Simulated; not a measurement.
What PBE and CCSD(T) cost for K2I2

K2I2 has 4 atoms, and is taken here as neutral and with spin multiplicity 1. A run at the CCSD(T)/def2-SVPD level (124 basis functions) needed 21 s, on 4 threads of an Arm Neoverse V1. Every run below took under a minute.

Neighbour distances: K–I 3.28 Å, K–K 4.25 Å. Single points, computed with an electronic-structure code. Settings: no search from other starts; core potential. Each run used 4 threads of an Arm Neoverse V1.

Method     Basis                      Energy (hartree)  Correlation energy (hartree)  HOMO–LUMO gap (eV)  Dipole (D)  Wall time  Notes
PBE-D4     def2-TZVP (166 functions)  −1795.02511       –                             3.62                –           2.1 s      started from an earlier run
revPBE-D4  def2-TZVP (166 functions)  −1795.36423       –                             3.53                –           2.1 s      started from an earlier run
r²SCAN-D4  def2-TZVP (166 functions)  −1795.65454       –                             4.52                0.03        4.8 s      started from an earlier run; also forces
HF         def2-TZVP (166 functions)  −1791.87417       –                             8.76                –           2.5 s      started from an earlier run
B3LYP-D4   def2-TZVP (166 functions)  −1795.71653       –                             4.69                –           3.6 s      started from an earlier run
PBE0-D4    def2-TZVP (166 functions)  −1795.18023       –                             5.19                –           3.3 s      started from an earlier run
ωB97M-V    def2-TZVP (166 functions)  −1795.41018       –                             7.84                –           12 s       started from an earlier run
MP2        def2-TZVP (166 functions)  −1793.19738       −1.32317                      –                   –           2.4 s      18 frozen orbitals; started from an earlier run
RPA@PBE    def2-TZVP (166 functions)  −1793.57289       −1.72573                      –                   –           5.5 s      18 frozen orbitals; started from an earlier run
CCSD(T)    def2-SVPD (124 functions)  −1792.10376       −0.39049                      –                   –           21 s       18 frozen orbitals

No ratio to PBE-D4/def2-TZVP is drawn for the higher levels, because of different settings or a start from an earlier run.

The CCSD(T)/def2-SVPD run was launched with:
    dft run in.yaml --threads 4 --pin off --events-out ev --progress --plain --max-ram 3916MiB

Times are wall-clock times, each measured once on a shared host, where other jobs can slow it. The program was a development build of December 2026, and later builds may differ in speed. The results hold for the settings shown, and need not be converged.
